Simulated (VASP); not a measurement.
# CsBiBr6 at 2 levels of theory: results, times and hardware

The system is a crystal of composition CsBiBr6. A run at the HSE06 level (8 atoms, 2×2×2 k mesh) took 18 min in VASP, with 1 MPI rank on an AMD EPYC 7R13 (Zen 3).

Cell: 8 atoms, space group R-3, edges of 6.570 Å, angles of 95.8°, 34.88 Å³ per atom. Single points with forces and stress, computed with VASP 6.6.1. Settings: no spin polarisation.

| Method | Basis | k mesh | Gap (eV) | Pressure (GPa) | Largest force (eV/Å) | Wall time | Hardware |
| --- | --- | --- | --- | --- | --- | --- | --- |
| PBE | PAW (Bi_d, Br, Cs_sv), 500 eV | 4×4×4 | 1.22 | 13.0 | 4.339 | 2.4 min | 1 MPI rank, AMD EPYC (Zen 5) |
| HSE06 | PAW (Bi_d, Br, Cs_sv), 400 eV | 2×2×2 | 2.19 | 11.8 | 3.952 | 18 min | 1 MPI rank, AMD EPYC 7R13 (Zen 3) |

No cost ratio is given, since the runs differ in hardware and settings. The forces show that the atoms are well away from equilibrium. The time of HSE06 includes a first step with PBE, which took 39 s.

Each step of the HSE06 run was launched with `mpirun -np 1 vasp_std > vasp.out`.

Times are wall-clock times, each measured once on a shared host, where other jobs can slow it. Gaps are read on the k mesh, which can miss the band edges. The results hold for the settings shown, and need not be converged.
